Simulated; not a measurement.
# NaSi2OCl2: results and run times by method

NaSi2OCl2 has 6 atoms, and is taken here as neutral and with spin multiplicity 2. A run at the CCSD(T)/def2-SVP level (101 basis functions) finished in 44 s, on 2 threads of an Arm Neoverse V1. Every run below took under five minutes.

Neighbour distances include: Si–Cl 2.30 Å, Na–Cl 2.57 Å, Na–Si 3.28 Å, Si–O 1.73 Å. Single points, run with an electronic-structure code. Settings: unrestricted. Each one ran with 2 threads of an Arm Neoverse V1.

| Method | Basis | Energy (hartree) | Correlation energy (hartree) | Wall time | Notes |
| --- | --- | --- | --- | --- | --- |
| MP2 | def2-TZVPP (231 functions) | −1734.79189 | −0.97407 | 68 s | 22 frozen orbitals |
| CCSD(T) | def2-SVP (101 functions) | −1733.82621 | −0.67392 | 44 s | 22 frozen orbitals |

No cost ratio is given, since the runs differ in settings. The T1 diagnostic reaches 0.050, so coupled cluster is less dependable here than usual.

Another geometry was used too. Neighbour distances include: Si–Cl 2.14 to 2.23 Å, Na–Cl 2.54 to 2.58 Å, Na–Si 2.73 to 2.76 Å, Si–O 1.63 to 1.67 Å. Single point, run with an electronic-structure code. Settings: def2-SVP (101 functions); unrestricted; no search from other starts. r²SCAN-D4 took 6.9 s on 2 threads of an Arm Neoverse V1. Result: energy −1736.28036 hartree.

The CCSD(T)/def2-SVP run was launched with `dft run input.yaml --threads 2 --pin off --max-ram 4350MiB --events-out events.jsonl --progress --plain --runs-dir runs`.

Times are wall-clock times, each measured once on a host shared with other jobs, which makes it rough. The program was a development build of December 2026, and later builds may differ in speed. Unless noted, its times include a search for a lower state from other starts. The results hold for the settings shown, and need not be converged.
